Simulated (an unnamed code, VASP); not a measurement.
# Timings for Be3PbN: PBEsol and r²SCAN

The system is a crystal of composition Be3PbN. A relaxation of cell and atoms at the r²SCAN level (5 atoms, 10×10×10 k mesh) finished in 5.4 min in VASP, with 1 MPI rank on an Intel Xeon.

Starting cell: 5 atoms, space group Pm-3m, edges of 3.793 Å, angles of 90°, 10.91 Å³ per atom. Relaxation of cell and atoms, run with VASP 6.6.1. Settings: plane waves to 600 eV with PAW (Be, N, Pb_d); a 10×10×10 k mesh; no spin polarisation. r²SCAN took 5.4 min with 1 MPI rank on an Intel Xeon. Result: relaxed volume 11.12 Å³/atom, no gap.

The time of r²SCAN includes a first step with PBE, which took 27 s.

Starting cell: 5 atoms, space group Pm-3m, edges of 3.763 Å, angles of 90°, 10.66 Å³ per atom. Relaxation of cell and atoms, run with the unnamed code. Further output: fields on a grid. Settings: plane waves to 420 eV with PAW; a 10×10×10 k mesh; no spin polarisation. PBEsol result: relaxed volume 10.96 Å³/atom, no gap.

Each step of the r²SCAN run was launched with `mpirun -np 1 vasp_std > vasp.out`.

Each time is the wall time of a single run on a host shared with other jobs, which makes it rough. The unnamed code was a development build of December 2026. Results belong to these settings; their convergence is not shown here.
